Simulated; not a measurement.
# The cost of calculations on MoS

MoS (SMILES [S]=[Mo]) has 2 atoms, and is taken here as neutral and with spin multiplicity 5, which need not be its ground state. A run at the PBE0-D4/def2-SVP level (49 basis functions) finished in 1.3 s, on 2 threads of an Intel Xeon Platinum 8375C (Ice Lake).

Neighbour distances: Mo–S 2.12 Å. Single points, computed with an electronic-structure code. Settings: unrestricted; core potential. Each run used 2 threads of an Intel Xeon Platinum 8375C (Ice Lake).

| Method | Basis | Energy (hartree) | Wall time | Notes |
| --- | --- | --- | --- | --- |
| LDA | def2-TZVPP | −464.85335 | 3.9 s |  |
| PBE-D4 | def2-TZVPP | −466.22231 | 11 s |  |
| r²SCAN-D4 | def2-TZVPP | −466.37832 | 16 s |  |
| B3LYP-D4 | def2-TZVPP | −466.40134 | 2.9 s |  |
| PBE0-D4 | def2-SVP (49 functions) | −466.05484 | 1.3 s |  |
| ωB97M-V | def2-TZVPP | −466.23797 | 8.6 s |  |
| B2PLYP | def2-TZVPP | −466.14028 | 4.6 s | 5 frozen orbitals |

No ratio to PBE-D4/def2-TZVPP is drawn for the higher levels, because of different settings or searches for a lower state. ⟨S²⟩ of the unrestricted determinant reaches 6.31, against 6.00 for a pure spin state.

The PBE0-D4/def2-SVP run was launched with `dft run input.yaml --threads 2 --pin off --max-ram 5120MiB --backend cpu --events-out ev --progress --plain --runs-dir out`.

Each time is the wall time of a single run on a host shared with other jobs, which makes it rough. The times of the program are those of a development build of December 2026. Unless noted, its times include a search for a lower state from other starts. Results belong to these settings; their convergence is not shown here.
